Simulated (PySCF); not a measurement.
# The cost of calculations on C7H11Cl

C7H11Cl (SMILES CC1CC2CC2(Cl)C1) has 19 atoms, and is taken here as neutral and with spin multiplicity 1. An NMR calculation at the PBE0/pcSseg-1 level (198 basis functions) needed 30 s in PySCF, on 1 thread of an Arm Neoverse V2. Every run below took under a minute.

Neighbour distances: C–Cl 1.76 Å, C–C 1.49 to 1.54 Å, C–H 1.08 to 1.09 Å. NMR calculations with field gradients, run with PySCF 2.14.0 (with in-house routines). Settings: density fitting. Each one ran with 1 thread of an Arm Neoverse V2.

| Method | Basis | Mean C shielding (ppm) | Mean H shielding (ppm) | HOMO–LUMO gap (eV) | Wall time |
| --- | --- | --- | --- | --- | --- |
| CAM-B3LYP | pcSseg-0 (98 functions) | 152.6 | 31.78 | 11.22 | 17 s |
| PBE0 | pcSseg-1 (198 functions) | 145.7 | 30.22 | 8.27 | 30 s |

No cost ratio is given, since the runs differ in settings.

Times are wall-clock times, each measured once on a host shared with other jobs, which makes it rough. Results belong to these settings; their convergence is not shown here.
